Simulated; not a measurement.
# What PBE and CCSD(T) cost for Ga3H4

Ga3H4 has 7 atoms, and is taken here as neutral and with spin multiplicity 2. A run at the CCSD(T)/def2-SVP level (116 basis functions) finished in 25 s, on 4 threads of an Arm Neoverse V2, building on an earlier run. Every run below took under a minute.

Neighbour distances: Ga–Ga 2.39 to 2.85 Å, Ga–H 1.55 to 1.78 Å. Single points, computed with an electronic-structure code. Settings: unrestricted; no search from other starts; started from an earlier run. Each one ran with 4 threads of an Arm Neoverse V2.
- PBE-D4 (def2-TZVP, 168 functions; also forces): 3.0 s; energy −5776.05483 hartree, dipole 0.11 D
- r²SCAN-D4 (def2-TZVP, 168 functions): 6.5 s; energy −5776.89964 hartree
- HF (def2-TZVP, 168 functions): 2.7 s; energy −5772.03060 hartree
- HSE06-D4 (def2-TZVP, 168 functions): 4.4 s; energy −5776.17077 hartree
- PBE0-D4 (def2-TZVP, 168 functions): 4.7 s; energy −5776.17288 hartree
- CCSD(T) (def2-SVP, 116 functions; 27 frozen orbitals): 25 s; energy −5771.94525 hartree, correlation energy −0.66231 hartree

No ratio to PBE-D4/def2-TZVP is drawn for the higher levels, since the runs differ in settings.

The CCSD(T)/def2-SVP run was launched with `dft run in.yaml --threads 4 --pin off --events-out ev --progress --plain --max-ram 4787MiB`.

Times are wall-clock times, each measured once on a shared host, where other jobs can slow it. The times of the program are those of a development build of December 2026. The results hold for the settings shown, and need not be converged.
